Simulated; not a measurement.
# The cost of calculations on Mg7O7

Mg7O7 has 14 atoms, and is taken here with a charge of −1 and with spin multiplicity 2. A run at the MP2/def2-SVPD level (308 basis functions) needed 58 s, on 4 threads of an Arm Neoverse V2, building on an earlier run. Every run below took under five minutes.

Neighbour distances: Mg–Mg 2.69 to 3.50 Å, Mg–O 1.83 to 2.16 Å. Single points, computed with an electronic-structure code. Settings: unrestricted; no search from other starts; started from an earlier run. Each one ran with 4 threads of an Arm Neoverse V2.
- PBE-D4 (def2-SVPD, 308 functions): 31 s; energy −1925.60782 hartree
- r²SCAN-D4 (def2-SVP, 224 functions; also forces): 45 s; energy −1926.54420 hartree
- PBE0-D4 (def2-SVPD, 308 functions): 62 s; energy −1925.68848 hartree
- MP2 (def2-SVPD, 308 functions; 14 frozen orbitals): 58 s; energy −1922.82632 hartree, correlation energy −1.74969 hartree

No ratio to PBE-D4/def2-SVPD is drawn for r²SCAN-D4/def2-SVP, PBE0-D4/def2-SVPD or MP2/def2-SVPD, because of different settings or a start from an earlier run.

The MP2/def2-SVPD run was launched with `dft run in.yaml --threads 4 --pin off --events-out ev --progress --plain --max-ram 6963MiB`.

Each time is the wall time of a single run on a host shared with other jobs, which makes it rough. The times of the program are those of a development build of December 2026. The results hold for the settings shown, and need not be converged.
